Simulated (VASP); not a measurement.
MgCrF6: results and run times by method

The system is a crystal of composition MgCrF6. A run at the HSE06 level (8 atoms, 3×3×3 k mesh) finished in 51 min in VASP, with 1 MPI rank on an Intel Xeon.

Cell: 8 atoms, space group R-3m, edges of 4.508 Å, angles of 98°, 11.08 Å³ per atom. Single point with forces, stress and fields on a grid, computed with VASP 6.6.1. Settings: plane waves to 520 eV with PAW (Cr_pv, F, Mg); a 3×3×3 k mesh; no spin polarisation. HSE06 took 51 min with 1 MPI rank on an Intel Xeon. Result: gap 2.58 eV, pressure 20.5 GPa, largest force 4.579 eV/Å.

The forces show that the atoms are well away from equilibrium. The time of HSE06 includes a first step with PBE, which took 22 s.

Another cell: 8 atoms, space group R-3m, edges of 4.538 Å, angles of 98°, 11.30 Å³ per atom. Single point with forces, stress and fields on a grid, computed with VASP 6.6.1. Settings: plane waves to 520 eV with PAW (Cr_pv, F, Mg); a 4×4×4 k mesh; no spin polarisation. r²SCAN took 5.0 min with 1 MPI rank on an Intel Xeon Platinum 8488C (Sapphire Rapids). Result: gap 0.03 eV, pressure 16.9 GPa, largest force 4.434 eV/Å.

The forces show that the atoms are well away from equilibrium. The time of r²SCAN includes a first step with PBE, which took 44 s.

Each step of the HSE06 run was launched with:
    mpirun -np 1 vasp_std > vasp.out

Times are wall-clock times, each measured once on a shared host, where other jobs can slow it. Gaps are read on the k mesh, which can miss the band edges. Results belong to these settings; their convergence is not shown here.
